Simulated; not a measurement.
# How long does r²SCAN take for AlTeCl7?

The system is a periodic cell of composition AlTeCl7. A run at the r²SCAN level (36 atoms, 5×3×3 k mesh) needed 3.2 min, on 4 threads of an Arm Neoverse V1.

Starting cell: 36 atoms, space group P2_1/c, edges of 6.600, 12.675 and 13.578 Å, angles of 90°, 105.7° and 90°, 30.37 Å³ per atom. Relaxation of the atoms, computed with an electronic-structure code. Further output: populations and field gradients. Settings: plane waves to 420 eV with PAW; a 5×3×3 k mesh; no spin polarisation. PBE took 12 min on 4 threads of an Arm Neoverse V1. Result: gap 3.40 eV.

Cell: 36 atoms, space group P2_1/c, edges of 6.600, 12.675 and 13.578 Å, angles of 90°, 105.7° and 90°, 30.37 Å³ per atom. Single point with forces, stress, populations, fields on a grid and field gradients, computed with an electronic-structure code. Settings: plane waves to 500 eV with PAW; a 5×3×3 k mesh; no spin polarisation. r²SCAN took 3.2 min on 4 threads of an Arm Neoverse V1. Result: gap 3.78 eV, pressure −0.5 GPa, largest force 0.419 eV/Å.

The r²SCAN run was launched with `dft run input.yaml --threads 4 --pin off --max-ram 8192MiB --backend cpu --events-out ev --progress --plain --runs-dir out`.

Times are wall-clock times, each measured once on a host shared with other jobs, which makes it rough. The program was a development build of December 2026, and later builds may differ in speed. Gaps are read on the k mesh, which can miss the band edges. The results hold for the settings shown, and need not be converged.
